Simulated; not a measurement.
# What r²SCAN and CCSD(T) cost for C3H5Br2FSi

C3H5Br2FSi (SMILES F[Si](Br)(Br)C1CC1) has 12 atoms, and is taken here as neutral and with spin multiplicity 1. A run at the CCSD(T)/def2-SVP level (163 basis functions) took 78 s, on 4 threads of an Arm Neoverse V1. Every run below took under five minutes.

Neighbour distances include: Si–Br 2.23 Å, Si–F 1.63 Å, Si–C 1.85 Å, C–C 1.50 to 1.52 Å. Single points, computed with an electronic-structure code. Each one ran with 4 threads of an Arm Neoverse V1.
- MP2 (def2-TZVPP, 332 functions; 27 frozen orbitals): 15 s; energy −5651.38437 hartree, correlation energy −1.41637 hartree
- CCSD(T) (def2-SVP, 163 functions; 27 frozen orbitals): 78 s; energy −5650.19189 hartree, correlation energy −1.21835 hartree

No ratio is drawn from the two times, since the runs differ in settings.

Another geometry was used too. Neighbour distances include: Si–Br 2.20 Å, Si–F 1.60 Å, Si–C 1.86 Å, C–C 1.49 to 1.51 Å. Single point, run with an electronic-structure code. Settings: def2-SVP (163 functions); no search from other starts. r²SCAN-D4 took 2.5 s on 4 threads of an Arm Neoverse V1. Result: energy −5654.09159 hartree.

The CCSD(T)/def2-SVP run was launched with `dft run input.yaml --threads 4 --pin off --max-ram 7830MiB --events-out events.jsonl --progress --plain --runs-dir runs`.

Each time is the wall time of a single run on a shared host, where other jobs can slow it. The program was a development build of December 2026, and later builds may differ in speed. Unless noted, its times include a search for a lower state from other starts. Results belong to these settings; their convergence is not shown here.
